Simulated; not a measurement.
# Timings for C5H9BrSi: HF and r²SCAN

C5H9BrSi (SMILES BrC1=CCCC[SiH2]1) has 16 atoms, and is taken here as neutral and with spin multiplicity 1. A run at the r²SCAN-D4/def2-SVP level (165 basis functions) took 2.9 s, on 4 threads of an Arm Neoverse V1.

Neighbour distances include: C–Br 1.93 Å, Si–C 1.88 to 1.90 Å, C–C 1.33 to 1.53 Å, Si–H 1.46 to 1.47 Å. Single points, computed with an electronic-structure code. Each one ran with 4 threads of an Arm Neoverse V1.
- r²SCAN-D4 (def2-SVP, 165 functions; no search from other starts): 2.9 s; energy −3058.89187 hartree
- HF (STO-3G, 61 functions): 0.34 s; energy −3022.56457 hartree

No cost ratio is given, since the runs differ in settings.

The r²SCAN-D4/def2-SVP run was launched with `dft run input.yaml --threads 4 --pin off --max-ram 7830MiB --events-out events.jsonl --progress --plain --runs-dir runs`.

Each time is the wall time of a single run on a host shared with other jobs, which makes it rough. The times of the program are those of a development build of December 2026. Unless noted, its times include a search for a lower state from other starts. The results hold for the settings shown, and need not be converged.
